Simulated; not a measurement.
# What r²SCAN and PBE0 cost for SiPNH2

SiPNH2 (SMILES [Si]=NP) has 5 atoms, and is taken here as neutral and with spin multiplicity 3, which need not be its ground state. A run at the PBE0/def2-TZVPD level (141 basis functions) finished in 49 s, on 1 thread of an Intel Xeon at 2.5 GHz (Skylake/Cascade Lake). Every run below took under a minute.

Neighbour distances: P–N 1.70 Å, Si–N 1.58 Å, P–H 1.44 Å. Single point, run with an electronic-structure code. Settings: def2-TZVPD (141 functions); unrestricted. PBE0 took 49 s on 1 thread of an Intel Xeon at 2.5 GHz (Skylake/Cascade Lake). Result: energy −686.38628 hartree.

Another geometry was used too. Neighbour distances: P–N 1.66 Å, Si–N 1.60 Å, P–H 1.42 Å. Single point, computed with an electronic-structure code. Settings: def2-SVP (60 functions); unrestricted; no search from other starts. r²SCAN-D4 took 9.1 s on 1 thread of an Intel Xeon at 2.5 GHz (Skylake/Cascade Lake). Result: energy −686.33522 hartree.

The PBE0/def2-TZVPD run was launched with `dft run input.yaml --threads 1 --pin off --max-ram 2610MiB --events-out events.jsonl --progress --plain --runs-dir runs`.

Each time is the wall time of a single run on a shared host, where other jobs can slow it. The program was a development build of December 2026, and later builds may differ in speed. Unless noted, its times include a search for a lower state from other starts. Results belong to these settings; their convergence is not shown here.
